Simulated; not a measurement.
# What PBE and HSE06 cost for Ga3As2P

The system is a crystal of composition Ga3As2P. A run at the HSE06 level (6 atoms, 4×4×4 k mesh) took 2.9 min, on 4 threads of an Arm Neoverse V1. Every run below took under five minutes.

Cell: 6 atoms, space group Imm2, edges of 6.850 Å, angles of 146.4°, 60° and 131.8°, 21.87 Å³ per atom. Single points with forces and stress, computed with an electronic-structure code. Settings: no spin polarisation. Hardware for each run: 4 threads of an Arm Neoverse V1.
- PBE (plane waves to 420 eV with PAW; 6×6×6 mesh): 8.3 s; gap 0.87 eV, pressure 2.7 GPa, largest force 0.053 eV/Å
- r²SCAN (plane waves to 500 eV with PAW; 8×8×8 mesh; also bands on a path): 32 s; gap 1.38 eV, pressure 0.0 GPa, largest force 0.002 eV/Å
- HSE06 (plane waves to 420 eV with PAW; 4×4×4 mesh; also bands on a path): 2.9 min; gap 1.80 eV, pressure 0.7 GPa, largest force 0.003 eV/Å
- PBE0 (plane waves to 420 eV with PAW; 4×4×4 mesh; also bands on a path): 2.9 min; gap 2.42 eV, pressure 0.4 GPa, largest force 0.004 eV/Å

No ratio to PBE is drawn for r²SCAN, HSE06 or PBE0, since the runs differ in settings.

Starting cell: 6 atoms, space group Imm2, edges of 6.936 Å, angles of 146.4°, 60° and 131.8°, 22.71 Å³ per atom. Relaxation of cell and atoms, run with an electronic-structure code. Settings: plane waves to 500 eV with PAW; an 8×8×8 k mesh; no spin polarisation. r²SCAN took 1.9 min on 4 threads of an Arm Neoverse V1. Result: relaxed volume 21.87 Å³/atom, gap 1.38 eV.

The HSE06 run was launched with `dft run input.yaml --threads 4 --pin off --max-ram 6451MiB --backend cpu --events-out ev --progress --plain --runs-dir out`.

Times are wall-clock times, each measured once on a host shared with other jobs, which makes it rough. The program was a development build of December 2026, and later builds may differ in speed. Gaps are read on the k mesh, which can miss the band edges. The results hold for the settings shown, and need not be converged.
